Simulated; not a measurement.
What PBE and CCSD(T) cost for Sn2F4

Sn2F4 has 6 atoms, and is taken here as neutral and with spin multiplicity 5, which need not be its ground state. A run at the CCSD(T)/def2-SVP level (108 basis functions) needed 20 s, on 4 threads of an AMD EPYC 9R45 (Zen 5), building on an earlier run. Every run below took under a minute.

Neighbour distances: Sn–Sn 3.44 Å, Sn–F 1.98 to 2.19 Å. Single points, computed with an electronic-structure code. Settings: unrestricted; no search from other starts; core potential; started from an earlier run. Each run used 4 threads of an AMD EPYC 9R45 (Zen 5).

Method     Basis                      Energy (hartree)  Correlation energy (hartree)  Wall time  Notes
PBE-D4     def2-TZVP (224 functions)  −827.76188        –                             1.2 s
revPBE-D4  def2-TZVP (224 functions)  −828.09983        –                             1.2 s
r²SCAN-D4  def2-TZVP (224 functions)  −828.13833        –                             2.5 s
PBE0-D4    def2-TZVP (224 functions)  −827.75706        –                             2.4 s
ωB97M-V    def2-TZVP (224 functions)  −827.93624        –                             4.9 s
MP2        def2-TZVP (224 functions)  −826.19558        −1.56023                      2.5 s      12 frozen orbitals
CCSD(T)    def2-SVP (108 functions)   −825.03998        −0.93470                      20 s       12 frozen orbitals

No ratio to PBE-D4/def2-TZVP is drawn for the higher levels, because of different settings or a start from an earlier run.

The CCSD(T)/def2-SVP run was launched with:
    dft run in.yaml --threads 4 --pin off --events-out ev --progress --plain --max-ram 4787MiB

Each time is the wall time of a single run on a shared host, where other jobs can slow it. The program was a development build of December 2026, and later builds may differ in speed. The results hold for the settings shown, and need not be converged.
